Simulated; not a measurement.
# Timings for C4H11NSSi: r²SCAN, CCSD(T) and more

C4H11NSSi (SMILES CS[SiH]1CC(C)N1) has 18 atoms, and is taken here as neutral and with spin multiplicity 1. A run at the CCSD(T)/def2-SVP level (161 basis functions) needed 43 s, on 4 threads of an Arm Neoverse V2. Every run below took under a minute.

Neighbour distances include: Si–S 2.16 Å, C–S 1.84 Å, Si–N 1.73 Å, Si–C 1.90 Å. Single points, run with an electronic-structure code. Each one ran with 4 threads of an Arm Neoverse V2.
- MP2 (def2-TZVPP, 393 functions; 15 frozen orbitals): 11 s; energy −900.12590 hartree, correlation energy −1.19817 hartree
- CCSD(T) (def2-SVP, 161 functions; 15 frozen orbitals): 43 s; energy −899.52347 hartree, correlation energy −1.07680 hartree

No cost ratio is given, since the runs differ in settings.

Another geometry was used too. Neighbour distances include: Si–S 2.14 Å, C–S 1.82 Å, Si–N 1.71 Å, Si–C 1.90 Å. Single point, run with an electronic-structure code. Settings: def2-SVP (161 functions); no search from other starts. r²SCAN-D4 took 2.3 s on 4 threads of an Arm Neoverse V2. Result: energy −900.95872 hartree.

The CCSD(T)/def2-SVP run was launched with `dft run input.yaml --threads 4 --pin off --max-ram 7830MiB --events-out events.jsonl --progress --plain --runs-dir runs`.

Times are wall-clock times, each measured once on a host shared with other jobs, which makes it rough. The times of the program are those of a development build of December 2026. Unless noted, its times include a search for a lower state from other starts. The results hold for the settings shown, and need not be converged.
